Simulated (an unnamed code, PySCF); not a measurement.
# C4H6Cl2 at 5 levels of theory: results, times and hardware

C4H6Cl2 (SMILES ClC1CCC1Cl) has 12 atoms, and is taken here as neutral and with spin multiplicity 1. A run at the CCSD(T)/def2-SVP level (122 basis functions) finished in 33 s in the unnamed code, on 2 threads of an Intel Xeon at 2.5 GHz (Skylake/Cascade Lake).

Neighbour distances: C–Cl 1.77 to 1.78 Å, C–C 1.53 to 1.54 Å, C–H 1.10 Å. NMR calculations, computed with PySCF 2.14.0 (with in-house routines). Settings: pcSseg-1 (146 functions); density fitting. Hardware for each run: 1 thread of an Intel Xeon at 2.5 GHz.

| Method | Mean C shielding (ppm) | Mean H shielding (ppm) | HOMO–LUMO gap (eV) | Notes |
| --- | --- | --- | --- | --- |
| BLYP | 123.9 | 28.53 | 6.00 |  |
| ωB97X-D | 137.3 | 28.46 | 12.30 | continuum solvent, chloroform; also field gradients |

Neighbour distances: C–Cl 1.77 to 1.78 Å, C–C 1.53 to 1.54 Å, C–H 1.10 Å. Single points, computed with the unnamed code. Hardware for each run: 2 threads of an Intel Xeon at 2.5 GHz (Skylake/Cascade Lake).

| Method | Basis | Energy (hartree) | Correlation energy (hartree) | Wall time | Notes |
| --- | --- | --- | --- | --- | --- |
| MP2 | def2-TZVPP (292 functions) | −1075.06936 | −1.05524 | 28 s | 14 frozen orbitals |
| CCSD(T) | def2-SVP (122 functions) | −1074.44039 | −0.91367 | 33 s | 14 frozen orbitals |

No cost ratio is given, since the runs differ in settings.

Another geometry was used too. Neighbour distances: C–Cl 1.77 Å, C–C 1.53 to 1.54 Å, C–H 1.09 Å. Single point, run with the unnamed code. Settings: def2-SVP (122 functions); no search from other starts. r²SCAN-D4 took 2.6 s on 2 threads of an Intel Xeon Platinum 8259CL (Cascade Lake). Result: energy −1075.85746 hartree.

The CCSD(T)/def2-SVP run was launched with `dft run input.yaml --threads 2 --pin off --max-ram 5220MiB --events-out events.jsonl --progress --plain --runs-dir runs`.

Times are wall-clock times, each measured once on a host shared with other jobs, which makes it rough. The unnamed code was a development build of December 2026, and later builds may differ in speed. Unless noted, its times include a search for a lower state from other starts. The results hold for the settings shown, and need not be converged.
